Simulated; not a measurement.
# AlBH3OCl: results and run times by method

AlBH3OCl has 7 atoms, and is taken here as neutral and with spin multiplicity 1. A run at the CCSD(T)/def2-TZVPP level (188 basis functions) took 54 s, on 2 threads of an Arm Neoverse V1. Every run below took under a minute.

Neighbour distances include: B–Cl 1.71 Å, Al–O 2.07 Å, Al–B 2.06 Å, Al–H 1.61 Å. Single points, run with an electronic-structure code. Settings: def2-TZVPP (188 functions). Hardware for each run: 2 threads of an Arm Neoverse V1.
- PBE-D4: 2.3 s; energy −804.07111 hartree
- r²SCAN-D4: 5.5 s; energy −804.39873 hartree
- B3LYP-D4: 2.8 s; energy −804.56233 hartree
- PBE0-D4: 3.1 s; energy −804.12915 hartree, HOMO–LUMO gap 2.39 eV
- ωB97M-V: 11 s; energy −804.42722 hartree
- CCSD(T) (12 frozen orbitals): 54 s; energy −803.39201 hartree, correlation energy −0.69068 hartree

On like hardware and at like settings, r²SCAN-D4 took about 2.4 times as long as PBE-D4, ωB97M-V about 4.8 times and CCSD(T) about 23 times.

The CCSD(T) run was launched with `dft run in.yaml --threads 2 --pin off --events-out ev --progress --plain --max-ram 4352MiB`.

Each time is the wall time of a single run on a shared host, where other jobs can slow it. The program was a development build of December 2026, and later builds may differ in speed. Unless noted, its times include a search for a lower state from other starts. Results belong to these settings; their convergence is not shown here.
